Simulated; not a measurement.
# What PBE and PBE0 cost for In11P12H32

In11P12H32 has 55 atoms, and is taken here with a charge of +2 and with spin multiplicity 2. A run at the PBE0-D4/def2-SVP level (662 basis functions) took 26 s, on one NVIDIA H100 GPU and 5 threads of an AMD EPYC 7R13 (Zen 3).

Neighbour distances: In–P 2.52 to 2.70 Å, In–H 1.72 to 1.75 Å, P–H 1.43 to 1.44 Å. Single points, computed with an electronic-structure code. Settings: def2-SVP (662 functions); unrestricted; no search from other starts; density fitting; core potential. Hardware for each run: one NVIDIA H100 GPU and 5 threads of an AMD EPYC 7R13 (Zen 3).

| Method | Energy (hartree) | Wall time | Notes |
| --- | --- | --- | --- |
| PBE-D4 | −6203.64001 | 24 s | started from an earlier run |
| LC-ωPBE | −6204.50520 | 37 s | started from an earlier run |
| PBE0-D4 | −6204.03552 | 26 s |  |

No ratio to PBE-D4 is drawn for LC-ωPBE or PBE0-D4, because of different settings or a start from an earlier run.

The PBE0-D4 run was launched with `dft run in.yaml --threads 5 --pin off --events-out ev --progress --plain --max-ram 66560MiB --backend cuda --devices 0, --max-vram 37GiB`.

Each time is the wall time of a single run on a host shared with other jobs, which makes it rough. Other jobs may have used the GPU too. The times of the program are those of a development build of December 2026. Results belong to these settings; their convergence is not shown here.
